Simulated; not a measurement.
# What PBE and r²SCAN cost for MgCd2

The system is a crystal of composition MgCd2. A relaxation of cell and atoms at the r²SCAN level (6 atoms, 9×9×9 k mesh) finished in 5.9 min, on 1 thread of an Arm Neoverse V2. Every run below took under ten minutes.

Starting cell: 6 atoms, space group R32, edges of 5.922 Å, angles of 54.4°, 21.25 Å³ per atom. Relaxations of cell and atoms, computed with an electronic-structure code. Settings: no spin polarisation.
- PBE (plane waves to 420 eV with PAW; 12×12×12 mesh; also fields on a grid): 7.4 min on 1 thread of an Intel Xeon Platinum 8488C (Sapphire Rapids); relaxed volume 22.14 Å³/atom, no gap
- r²SCAN (plane waves to 500 eV with PAW; 9×9×9 mesh): 5.9 min on 1 thread of an Arm Neoverse V2; relaxed volume 21.25 Å³/atom, no gap

No cost ratio is given, since the runs differ in hardware and settings.

The r²SCAN run was launched with `dft run input.yaml --threads 1 --pin off --max-ram 2560MiB --backend cpu --events-out ev --progress --plain --runs-dir out`.

Times are wall-clock times, each measured once on a host shared with other jobs, which makes it rough. The program was a development build of December 2026, and later builds may differ in speed. The results hold for the settings shown, and need not be converged.
